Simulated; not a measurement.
# How long does CCSD(T) take for CH8OSSi2?

CH8OSSi2 (SMILES OC([SiH3])([SiH3])S) has 13 atoms, and is taken here as neutral and with spin multiplicity 1. A run at the CCSD(T)/def2-TZVPP level (300 basis functions) took 14 min, on 4 threads of an Arm Neoverse V1.

Neighbour distances include: C–S 1.81 Å, Si–C 1.90 to 1.91 Å, C–O 1.42 Å, S–H 1.35 Å. Single points, computed with an electronic-structure code. Hardware for each run: 4 threads of an Arm Neoverse V1.

| Method | Basis | Energy (hartree) | Correlation energy (hartree) | HOMO–LUMO gap (eV) | Dipole (D) | Wall time | Notes |
| --- | --- | --- | --- | --- | --- | --- | --- |
| PBE-D4 | def2-TZVPP (300 functions) | −1094.77137 | – | 4.77 | 0.35 | 3.7 s | also forces |
| r²SCAN-D4 | def2-TZVPP (300 functions) | −1095.23340 | – | 5.32 | 0.31 | 7.0 s | also forces |
| PBE0-D4 | def2-TZVPP (300 functions) | −1094.86850 | – | 6.93 | – | 4.8 s |  |
| ωB97M-V | def2-TZVPP (300 functions) | −1095.25420 | – | 10.92 | 0.32 | 17 s | also forces |
| ωB97X-V | def2-TZVPP (300 functions) | −1095.18906 | – | 11.34 | – | 12 s |  |
| B2PLYP | def2-TZVPP (300 functions) | −1094.91274 | – | – | – | 8.5 s | 17 frozen orbitals |
| MP2 | def2-QZVPP (564 functions) | −1093.78944 | −0.91674 | – | – | 38 s | 17 frozen orbitals |
| CCSD(T) | def2-TZVPP (300 functions) | −1093.79126 | −0.95338 | – | – | 14 min | 17 frozen orbitals |

On like hardware and at like settings, r²SCAN-D4/def2-TZVPP took about 1.9 times as long as PBE-D4/def2-TZVPP, and ωB97M-V/def2-TZVPP about 4.6 times. No ratio to PBE-D4/def2-TZVPP is drawn for the other higher levels, since the runs differ in settings.

The CCSD(T)/def2-TZVPP run was launched with `dft run in.yaml --threads 4 --pin off --events-out ev --progress --plain --max-ram 10444MiB`.

Each time is the wall time of a single run on a host shared with other jobs, which makes it rough. The program was a development build of December 2026, and later builds may differ in speed. Unless noted, its times include a search for a lower state from other starts. Results belong to these settings; their convergence is not shown here.
